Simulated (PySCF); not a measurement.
# Timings for C8H8N2: B97-2 and PBE0

C8H8N2 (SMILES C#Cc1ccnn1C1CC1) has 18 atoms, and is taken here as neutral and with spin multiplicity 1. An NMR calculation at the PBE0/pcSseg-1 level (210 basis functions) finished in 34 s in PySCF, on 1 thread of an Arm Neoverse V1. Every run below took under a minute.

Neighbour distances: N–N 1.32 Å, C–N 1.33 to 1.43 Å, C–C 1.21 to 1.50 Å, C–H 1.07 to 1.09 Å. NMR calculations, computed with PySCF 2.14.0 (with in-house routines). Settings: pcSseg-1 (210 functions); density fitting. Each one ran with 1 thread of an Arm Neoverse V1.

| Method | Mean C shielding (ppm) | Mean H shielding (ppm) | HOMO–LUMO gap (eV) | Wall time | Notes |
| --- | --- | --- | --- | --- | --- |
| B97-2 | 109.3 | 28.14 | 5.84 | 35 s |  |
| PBE0 | 107.8 | 27.79 | 6.15 | 34 s | continuum solvent, water |

No cost ratio is given, since the runs differ in settings.

Each time is the wall time of a single run on a shared host, where other jobs can slow it. Results belong to these settings; their convergence is not shown here.
